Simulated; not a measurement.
# Timings for InSiPH3: r²SCAN, CCSD(T) and more

InSiPH3 (SMILES [SiH3][P][In]) has 6 atoms, and is taken here as neutral and with spin multiplicity 2. A run at the CCSD(T)/def2-SVP level (77 basis functions) finished in 18 s, on 1 thread of an Arm Neoverse V1. Every run below took under a minute.

Neighbour distances: In–P 2.74 Å, Si–P 2.26 Å, Si–H 1.50 to 1.53 Å. Single points, run with an electronic-structure code. Settings: unrestricted; core potential. Hardware for each run: 1 thread of an Arm Neoverse V1.

| Method | Basis | Energy (hartree) | Correlation energy (hartree) | Dipole (D) | Wall time | Notes |
| --- | --- | --- | --- | --- | --- | --- |
| PBE0 | def2-TZVPD (169 functions) | −822.54451 | – | 2.65 | 34 s | also forces |
| MP2 | def2-TZVPP (176 functions) | −821.18013 | −0.52187 | – | 30 s | 14 frozen orbitals |
| CCSD(T) | def2-SVP (77 functions) | −820.75608 | −0.32322 | – | 18 s | 14 frozen orbitals |

No ratio to PBE0/def2-TZVPD is drawn for MP2/def2-TZVPP or CCSD(T)/def2-SVP, since the runs differ in settings.

Another geometry was used too. Neighbour distances: In–P 2.67 Å, Si–P 2.20 Å, Si–H 1.46 to 1.48 Å. Single point, computed with an electronic-structure code. Settings: def2-SVP (77 functions); unrestricted; no search from other starts; core potential. r²SCAN-D4 took 6.3 s on 1 thread of an Arm Neoverse V1. Result: energy −822.58875 hartree.

The CCSD(T)/def2-SVP run was launched with `dft run input.yaml --threads 1 --pin off --max-ram 2610MiB --events-out events.jsonl --progress --plain --runs-dir runs`.

Times are wall-clock times, each measured once on a host shared with other jobs, which makes it rough. The program was a development build of December 2026, and later builds may differ in speed. Unless noted, its times include a search for a lower state from other starts. The results hold for the settings shown, and need not be converged.
